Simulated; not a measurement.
# The cost of calculations on AuPb2

The system is a crystal of composition AuPb2. A relaxation of cell and atoms at the r²SCAN level (6 atoms, 8×8×8 k mesh) finished in 44 s, on 2 threads of an AMD EPYC 9B45 (Zen 5).

Starting cell: 6 atoms, space group I4/mcm, edges of 6.029 Å, angles of 103.3°, 103.3° and 122.6°, 26.98 Å³ per atom. Relaxations of cell and atoms, run with an electronic-structure code. Settings: an 8×8×8 k mesh; no spin polarisation. Hardware for each run: 2 threads of an AMD EPYC 9B45 (Zen 5).
- LDA (plane waves to 420 eV with PAW): 23 s; relaxed volume 24.56 Å³/atom, no gap
- PBE-D3(BJ) (plane waves to 420 eV with PAW): 23 s; relaxed volume 25.73 Å³/atom, no gap
- r²SCAN (plane waves to 500 eV with PAW): 44 s; relaxed volume 26.21 Å³/atom, no gap

No ratio to PBE-D3(BJ) is drawn for r²SCAN, since the runs differ in settings.

The r²SCAN run was launched with `dft run input.yaml --threads 2 --pin off --max-ram 5120MiB --backend cpu --events-out ev --progress --plain --runs-dir out`.

Each time is the wall time of a single run on a host shared with other jobs, which makes it rough. The times of the program are those of a development build of December 2026. Results belong to these settings; their convergence is not shown here.
